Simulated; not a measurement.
# What HF and r²SCAN cost for BSiHCl2

BSiHCl2 has 5 atoms, and is taken here as neutral and with spin multiplicity 1. A run at the r²SCAN-D4/def2-SVP level (73 basis functions) took 1.3 s, on 2 threads of an Intel Xeon Platinum 8259CL (Cascade Lake). Every run below took under ten seconds.

Neighbour distances: Si–Cl 2.08 Å, B–Cl 1.57 Å, Si–H 1.49 Å. No bond of normal length joins BCl and SiHCl, which come within 2.88 Å. Single points, computed with an electronic-structure code. Hardware for each run: 2 threads of an Intel Xeon Platinum 8259CL (Cascade Lake).
- r²SCAN-D4 (def2-SVP, 73 functions; no search from other starts): 1.3 s; energy −1234.73113 hartree, HOMO–LUMO gap 2.47 eV
- HF (STO-3G, 33 functions): 0.16 s; energy −1219.58164 hartree

No ratio is drawn from the two times, since the runs differ in settings.

The r²SCAN-D4/def2-SVP run was launched with `dft run input.yaml --threads 2 --pin off --max-ram 4350MiB --events-out events.jsonl --progress --plain --runs-dir runs`.

Times are wall-clock times, each measured once on a shared host, where other jobs can slow it. The times of the program are those of a development build of December 2026. Unless noted, its times include a search for a lower state from other starts. The results hold for the settings shown, and need not be converged.
